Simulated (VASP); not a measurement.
# The cost of calculations on HgO2

The system is a crystal of composition HgO2. A run at the r²SCAN level (3 atoms, 8×8×8 k mesh) took 82 s in VASP, with 1 MPI rank on an Intel Xeon Platinum 8375C (Ice Lake). Every run below took under five minutes.

Cell: 3 atoms, space group Fm-3m, edges of 3.989 Å, angles of 60°, 14.96 Å³ per atom. Single points, run with VASP 6.6.1. Settings: plane waves to 520 eV with PAW (Hg, O); no spin polarisation.
- revPBE (6×6×6 mesh): 12 s with 1 MPI rank on an AMD EPYC 7R13 (Zen 3); no gap, pressure −6.9 GPa
- r²SCAN (8×8×8 mesh; also fields on a grid): 82 s with 1 MPI rank on an Intel Xeon Platinum 8375C (Ice Lake); no gap, pressure −14.2 GPa

No ratio is drawn from the two times, since the runs differ in hardware and settings. The time of r²SCAN includes a first step with PBE, which took 17 s.

Each step of the r²SCAN run was launched with `mpirun -np 1 vasp_std > vasp.out`.

Each time is the wall time of a single run on a shared host, where other jobs can slow it. Results belong to these settings; their convergence is not shown here.
